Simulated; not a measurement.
# C3H6Al2: results and run times by method

C3H6Al2 has 11 atoms, and is taken here as neutral and with spin multiplicity 3, which need not be its ground state. A run at the PBE0/def2-TZVPD level (251 basis functions) finished in 53 s, on 2 threads of an Arm Neoverse V2.

Neighbour distances include: Al–Al 2.98 Å, Al–C 1.96 to 1.97 Å, C–C 1.37 Å, Al–H 1.59 Å. Single point, computed with an electronic-structure code. Settings: def2-TZVPD (251 functions); unrestricted. PBE0 took 53 s on 2 threads of an Arm Neoverse V2. Result: energy −602.30981 hartree.

Another geometry was used too. Neighbour distances include: Al–Al 2.93 Å, Al–C 2.00 Å, C–C 1.36 Å, Al–H 1.55 Å. Single point, computed with an electronic-structure code. Settings: def2-SVP (108 functions); unrestricted; no search from other starts. r²SCAN-D4 took 5.7 s on 2 threads of an Arm Neoverse V2. Result: energy −602.26562 hartree.

The PBE0/def2-TZVPD run was launched with `dft run input.yaml --threads 2 --pin off --max-ram 4350MiB --events-out events.jsonl --progress --plain --runs-dir runs`.

Each time is the wall time of a single run on a shared host, where other jobs can slow it. The times of the program are those of a development build of December 2026. Unless noted, its times include a search for a lower state from other starts. Results belong to these settings; their convergence is not shown here.
